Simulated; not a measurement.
# C3H9NaSi: results and run times by method

C3H9NaSi has 14 atoms, and is taken here as neutral and with spin multiplicity 1. A run at the r²SCAN-D4/def2-SVP level (120 basis functions) needed 7.8 s, on 2 threads of an Intel Xeon at 2.5 GHz (Skylake/Cascade Lake). Every run below took under ten seconds.

Neighbour distances include: Na–Si 2.80 Å, Si–C 1.91 Å, Na–C 2.85 Å, C–C 1.52 Å. Single points, computed with an electronic-structure code. Each one ran with 2 threads of an Intel Xeon at 2.5 GHz (Skylake/Cascade Lake).

| Method | Basis | Energy (hartree) | Wall time | Notes |
| --- | --- | --- | --- | --- |
| r²SCAN-D4 | def2-SVP (120 functions) | −571.03310 | 7.8 s | no search from other starts |
| HF | STO-3G (42 functions) | −562.76817 | 0.66 s |  |

No ratio is drawn from the two times, since the runs differ in settings.

The r²SCAN-D4/def2-SVP run was launched with `dft run input.yaml --threads 2 --pin off --max-ram 4350MiB --events-out events.jsonl --progress --plain --runs-dir runs`.

Each time is the wall time of a single run on a shared host, where other jobs can slow it. The times of the program are those of a development build of December 2026. Unless noted, its times include a search for a lower state from other starts. Results belong to these settings; their convergence is not shown here.
